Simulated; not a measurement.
# The cost of calculations on C2H2SSi

C2H2SSi has 6 atoms, and is taken here as neutral and with spin multiplicity 1. A run at the CCSD(T)/def2-TZVPP level (174 basis functions) took 25 s, on 2 threads of an Arm Neoverse V2. Every run below took under a minute.

Neighbour distances include: Si–S 1.94 Å, Si–C 1.80 Å, C–C 1.21 Å, Si–H 1.48 Å. Single points, run with an electronic-structure code. Settings: def2-TZVPP (174 functions). Each run used 2 threads of an Arm Neoverse V2.
- PBE-D4: 1.6 s; energy −764.68341 hartree
- r²SCAN-D4: 3.6 s; energy −764.99861 hartree
- B3LYP-D4: 2.4 s; energy −765.14754 hartree
- PBE0-D4: 2.3 s; energy −764.74182 hartree, HOMO–LUMO gap 4.49 eV
- ωB97M-V: 7.5 s; energy −765.02938 hartree
- CCSD(T) (12 frozen orbitals): 25 s; energy −764.00756 hartree, correlation energy −0.63691 hartree

With matching settings and hardware, r²SCAN-D4 took about 2.3 times as long as PBE-D4, ωB97M-V about 4.8 times and CCSD(T) about 16 times.

The CCSD(T) run was launched with `dft run in.yaml --threads 2 --pin off --events-out ev --progress --plain --max-ram 4352MiB`.

Times are wall-clock times, each measured once on a host shared with other jobs, which makes it rough. The times of the program are those of a development build of December 2026. Unless noted, its times include a search for a lower state from other starts. Results belong to these settings; their convergence is not shown here.
